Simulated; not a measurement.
# Timings for CrNH2O2F: PBE, MP2 and more

CrNH2O2F has 7 atoms, and is taken here with a charge of +1 and with spin multiplicity 2. A run at the MP2/def2-QZVPP level (381 basis functions) needed 33 s, on one NVIDIA H100 GPU and 2 threads of an AMD EPYC 7R13 (Zen 3). Every run below took under five minutes.

Neighbour distances: Cr–F 1.72 Å, Cr–O 1.54 Å, Cr–N 1.77 Å, N–H 1.01 Å. Single points, run with an electronic-structure code. Settings: unrestricted.

| Method | Basis | Energy (hartree) | Correlation energy (hartree) | Wall time | Hardware | Notes |
| --- | --- | --- | --- | --- | --- | --- |
| PBE-D4 | def2-TZVPP (216 functions) | −1350.07655 | – | 27 s | 2 threads, AMD EPYC 7R13 (Zen 3) |  |
| r²SCAN-D4 | def2-TZVPP (216 functions) | −1350.41775 | – | 25 s | 2 threads, AMD EPYC 7R13 (Zen 3) |  |
| B3LYP-D4 | def2-TZVPP (216 functions) | −1350.55511 | – | 16 s | 2 threads, AMD EPYC 7R13 (Zen 3) |  |
| PBE0-D4 | def2-TZVPP (216 functions) | −1349.98084 | – | 17 s | 2 threads, AMD EPYC 7R13 (Zen 3) |  |
| ωB97M-V | def2-TZVPP (216 functions) | −1350.33690 | – | 67 s | 2 threads, AMD EPYC 7R13 (Zen 3) |  |
| B2PLYP | def2-TZVPP (216 functions) | −1350.16525 | – | 2.2 min | 2 threads, AMD EPYC 7R13 (Zen 3) | 9 frozen orbitals |
| MP2 | def2-QZVPP (381 functions) | −1349.30675 | −1.50667 | 33 s | 1 × NVIDIA H100 + 2 threads, AMD EPYC 7R13 (Zen 3) | 9 frozen orbitals |

No ratio to PBE-D4/def2-TZVPP is drawn for the higher levels, because of different hardware or settings or searches for a lower state. ⟨S²⟩ of the unrestricted determinant reaches 2.47, against 0.75 for a pure spin state.

The MP2/def2-QZVPP run was launched with `dft run in.yaml --threads 2 --pin off --events-out ev --progress --plain --max-ram 22528MiB --backend cuda --devices 0, --max-vram 18GiB`.

Each time is the wall time of a single run on a host shared with other jobs, which makes it rough. Other jobs may have used the GPU too. The program was a development build of December 2026, and later builds may differ in speed. Unless noted, its times include a search for a lower state from other starts. Results belong to these settings; their convergence is not shown here.
